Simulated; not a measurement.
# Timings for C6H6N2Si: r²SCAN, CCSD(T) and more

C6H6N2Si (SMILES C#Cc1cncnc1[SiH3]) has 15 atoms, and is taken here as neutral and with spin multiplicity 1. A run at the CCSD(T)/def2-SVP level (160 basis functions) finished in 99 s, on 2 threads of an Arm Neoverse V1. Every run below took under five minutes.

Neighbour distances include: Si–C 1.90 Å, C–N 1.32 to 1.34 Å, C–C 1.21 to 1.42 Å, Si–H 1.49 Å. Single points, run with an electronic-structure code. Each one ran with 2 threads of an Arm Neoverse V1.
- MP2 (def2-TZVPP, 374 functions; 13 frozen orbitals): 28 s; energy −630.01533 hartree, correlation energy −1.42747 hartree
- CCSD(T) (def2-SVP, 160 functions; 13 frozen orbitals): 99 s; energy −629.38263 hartree, correlation energy −1.27674 hartree

No ratio is drawn from the two times, since the runs differ in settings.

Another geometry was used too. Neighbour distances include: Si–C 1.90 Å, C–N 1.32 to 1.33 Å, C–C 1.20 to 1.41 Å, Si–H 1.46 Å. Single point, run with an electronic-structure code. Settings: def2-SVP (160 functions); no search from other starts. r²SCAN-D4 took 4.5 s on 2 threads of an Arm Neoverse V1. Result: energy −630.58948 hartree, HOMO–LUMO gap 3.43 eV.

The CCSD(T)/def2-SVP run was launched with `dft run input.yaml --threads 2 --pin off --max-ram 5220MiB --events-out events.jsonl --progress --plain --runs-dir runs`.

Times are wall-clock times, each measured once on a host shared with other jobs, which makes it rough. The program was a development build of December 2026, and later builds may differ in speed. Unless noted, its times include a search for a lower state from other starts. The results hold for the settings shown, and need not be converged.
